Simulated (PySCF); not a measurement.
# C3H12AsBSi at 2 levels of theory: results, times and hardware

C3H12AsBSi has 18 atoms, and is taken here as neutral and with spin multiplicity 1. An NMR calculation at the PBE0/6-311G** level (214 basis functions) needed 43 s in PySCF, on 1 thread of an Intel Xeon Platinum 8259CL (Cascade Lake). Every run below took under a minute.

Neighbour distances include: Si–C 1.91 Å, C–C 1.33 Å, B–C 1.55 Å, As–H 1.50 Å. No bond of normal length joins C3H9BSi and AsH3, which come within 2.83 Å. NMR calculations, computed with PySCF 2.14.0 (with in-house routines). Settings: density fitting. Hardware for each run: 1 thread of an Intel Xeon Platinum 8259CL (Cascade Lake).
- BHandHLYP (def2-SVPD, 238 functions): 54 s; mean C shielding 93.7 ppm, mean H shielding 28.05 ppm, HOMO–LUMO gap 8.09 eV
- PBE0 (6-311G**, 214 functions): 43 s; mean C shielding 82.9 ppm, mean H shielding 27.88 ppm, HOMO–LUMO gap 6.15 eV

No cost ratio is given, since the runs differ in settings.

Each time is the wall time of a single run on a shared host, where other jobs can slow it. Results belong to these settings; their convergence is not shown here.
